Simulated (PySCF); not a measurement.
# What WP04 and PBE0 cost for C3H2FNO3S

C3H2FNO3S (SMILES N#CC1(F)COS(=O)O1) has 11 atoms, and is taken here as neutral and with spin multiplicity 1. An NMR calculation at the PBE0/pcSseg-1 level (170 basis functions) needed 17 s in PySCF, on 1 thread of an Arm Neoverse V2. Every run below took under a minute.

Neighbour distances include: S–O 1.42 to 1.72 Å, C–F 1.38 Å, C–O 1.36 to 1.39 Å, C–N 1.14 Å. NMR calculations with field gradients, run with PySCF 2.14.0 (with in-house routines). Settings: density fitting. Hardware for each run: 1 thread of an Arm Neoverse V2.

| Method | Basis | Mean C shielding (ppm) | Mean H shielding (ppm) | HOMO–LUMO gap (eV) | Wall time | Notes |
| --- | --- | --- | --- | --- | --- | --- |
| PBE0 | pcSseg-1 (170 functions) | 82.7 | 26.40 | 7.59 | 17 s |  |
| WP04 | STO-3G (51 functions) | 151.6 | 28.73 | 5.66 | 9.5 s | also fields on a grid |

No cost ratio is given, since the runs differ in settings.

Times are wall-clock times, each measured once on a shared host, where other jobs can slow it. Results belong to these settings; their convergence is not shown here.
